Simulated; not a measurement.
Timings for GeSi3H9Cl: LDA, CCSD(T) and more

GeSi3H9Cl (SMILES [SiH3][Ge]([SiH3])([SiH3])[Cl]) has 14 atoms, and is taken here as neutral and with spin multiplicity 1. A run at the CCSD(T)/def2-SVP level (149 basis functions) took 23 s, on 4 threads of an Arm Neoverse V2.

Neighbour distances: Ge–Cl 2.19 Å, Ge–Si 2.38 Å, Si–H 1.49 Å. Single points, run with an electronic-structure code. Each one ran with 4 threads of an Arm Neoverse V2.

Method      Basis                       Energy (hartree)  Correlation energy (hartree)  HOMO–LUMO gap (eV)  Dipole (D)  Wall time  Notes
LDA         def2-TZVPP (342 functions)  −3402.97481       –                             4.56                –           2.9 s
revPBE-D4   def2-TZVPP (342 functions)  −3410.79159       –                             4.73                –           4.5 s
B97M-V      def2-TZVPP (342 functions)  −3410.45657       –                             5.22                –           22 s
r²SCAN-D4   def2-TZVPP (342 functions)  −3411.06679       –                             5.11                2.05        12 s       also forces
HSE06-D4    def2-TZVPP (342 functions)  −3410.38433       –                             5.84                –           11 s
PBE0-D4     def2-TZVPP (342 functions)  −3410.41298       –                             6.60                –           11 s
r²SCAN0-D4  def2-TZVPP (342 functions)  −3411.03668       –                             6.84                –           15 s
B2PLYP      def2-TZVPP (342 functions)  −3410.31145       –                             –                   –           15 s       29 frozen orbitals
MP2         def2-TZVPP (342 functions)  −3407.83262       −0.82823                      –                   –           10 s       29 frozen orbitals
RPA@PBE     def2-TZVPP (342 functions)  −3408.40779       −1.49537                      –                   –           13 s       29 frozen orbitals
CCSD(T)     def2-SVP (149 functions)    −3407.03720       −0.76663                      –                   –           23 s       29 frozen orbitals

With matching settings and hardware, B2PLYP/def2-TZVPP took about 5.2 times as long as LDA/def2-TZVPP, MP2/def2-TZVPP about 3.4 times and RPA@PBE/def2-TZVPP about 4.3 times. No ratio to LDA/def2-TZVPP is drawn for r²SCAN-D4/def2-TZVPP or CCSD(T)/def2-SVP, since the runs differ in settings.

The CCSD(T)/def2-SVP run was launched with:
    dft run in.yaml --threads 4 --pin off --events-out ev --progress --plain --max-ram 11315MiB

Each time is the wall time of a single run on a shared host, where other jobs can slow it. The program was a development build of December 2026, and later builds may differ in speed. Unless noted, its times include a search for a lower state from other starts. The results hold for the settings shown, and need not be converged.
